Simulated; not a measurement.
# How long does r²SCAN take for C2H5FSi?

C2H5FSi (SMILES CC=[SiH]F) has 9 atoms, and is taken here as neutral and with spin multiplicity 1. A run at the r²SCAN-D4/def2-SVP level (85 basis functions) finished in 2.1 s, on 2 threads of an Arm Neoverse N1.

Neighbour distances include: Si–F 1.61 Å, Si–C 1.75 Å, C–C 1.51 Å, Si–H 1.44 Å. Single points, run with an electronic-structure code. Hardware for each run: 2 threads of an Arm Neoverse N1.

| Method | Basis | Energy (hartree) | Wall time | Notes |
| --- | --- | --- | --- | --- |
| r²SCAN-D4 | def2-SVP (85 functions) | −468.19884 | 2.1 s | no search from other starts |
| HF | STO-3G (29 functions) | −461.26865 | 0.73 s |  |

No ratio is drawn from the two times, since the runs differ in settings.

The r²SCAN-D4/def2-SVP run was launched with `dft run input.yaml --threads 2 --pin off --max-ram 4350MiB --events-out events.jsonl --progress --plain --runs-dir runs`.

Each time is the wall time of a single run on a shared host, where other jobs can slow it. The times of the program are those of a development build of December 2026. Unless noted, its times include a search for a lower state from other starts. The results hold for the settings shown, and need not be converged.
